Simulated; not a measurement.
# The cost of calculations on C4H12HfO4

C4H12HfO4 has 21 atoms, and is taken here with a charge of −1 and with spin multiplicity 2. A run at the PBE0-D4/def2-SVP level (204 basis functions) took 21 s, on 4 threads of an Arm Neoverse N1.

Neighbour distances: Hf–O 1.95 Å, C–O 1.39 Å, C–H 1.11 to 1.12 Å. Single points, run with an electronic-structure code. Settings: def2-SVP (204 functions); unrestricted; no search from other starts; core potential. Each one ran with 4 threads of an Arm Neoverse N1.

| Method | Energy (hartree) | Wall time | Notes |
| --- | --- | --- | --- |
| LDA | −504.62083 | 5.5 s | started from an earlier run |
| PBE-D4 | −507.87762 | 12 s | started from an earlier run |
| PBE0-D4 | −507.85624 | 21 s |  |

No ratio to PBE-D4 is drawn for PBE0-D4, since the runs differ in settings. The highest filled level lies above zero in at least one run, where the extra charge is then held only by the finite basis.

The PBE0-D4 run was launched with `dft run in.yaml --threads 4 --pin off --events-out ev --progress --plain --max-ram 4787MiB`.

Times are wall-clock times, each measured once on a host shared with other jobs, which makes it rough. The program was a development build of December 2026, and later builds may differ in speed. Results belong to these settings; their convergence is not shown here.
